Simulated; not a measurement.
# TaHCl2: results and run times by method

TaHCl2 has 4 atoms, and is taken here as neutral and with spin multiplicity 3, which need not be its ground state. A run at the CCSDT(Q)/def2-SVP level (73 basis functions) needed 67 s, on one NVIDIA H100 GPU and 2 threads of an AMD EPYC 7R13 (Zen 3). Every run below took under five minutes.

Neighbour distances: Ta–Cl 2.25 Å, Ta–H 1.77 Å. Single points, computed with an electronic-structure code. Settings: def2-SVP (73 functions); unrestricted; core potential.

| Method | Energy (hartree) | Correlation energy (hartree) | Wall time | Hardware | Notes |
| --- | --- | --- | --- | --- | --- |
| PBE | −977.42862 | – | 9.0 s | 1 thread, AMD EPYC 7R13 (Zen 3) |  |
| r²SCAN | −977.75516 | – | 16 s | 1 thread, AMD EPYC 7R13 (Zen 3) |  |
| HF | −975.77308 | – | 4.2 s | 1 thread, AMD EPYC 7R13 (Zen 3) |  |
| B3LYP | −977.82826 | – | 5.5 s | 1 thread, AMD EPYC 7R13 (Zen 3) |  |
| PBE0 | −977.46443 | – | 6.0 s | 1 thread, AMD EPYC 7R13 (Zen 3) |  |
| ωB97M-V | −977.64486 | – | 25 s | 1 thread, AMD EPYC 7R13 (Zen 3) |  |
| B2PLYP | −977.28939 | – | 8.0 s | 1 thread, AMD EPYC 7R13 (Zen 3) | 14 frozen orbitals |
| RPA@PBE | −976.35298 | −0.62608 | 15 s | 1 thread, AMD EPYC 7R13 (Zen 3) | 14 frozen orbitals |
| CCSD(T) | −976.17984 | −0.40676 | 31 s | 1 thread, AMD EPYC 7R13 (Zen 3) | 14 frozen orbitals |
| CCSDT(Q) | −976.18177 | −0.40869 | 67 s | 1 × NVIDIA H100 + 2 threads, AMD EPYC 7R13 (Zen 3) | 14 frozen orbitals |

No ratio to PBE is drawn for the higher levels, because of different hardware or searches for a lower state. CCSDT(Q) lies 1.93 millihartree below CCSD(T).

The CCSDT(Q) run was launched with `dft run in.yaml --threads 2 --pin off --events-out ev --progress --plain --max-ram 24576MiB --backend cuda --devices 0, --max-vram 18GiB`.

Each time is the wall time of a single run on a shared host, where other jobs can slow it. Other jobs may have used the GPU too. The program was a development build of December 2026, and later builds may differ in speed. Unless noted, its times include a search for a lower state from other starts. Results belong to these settings; their convergence is not shown here.
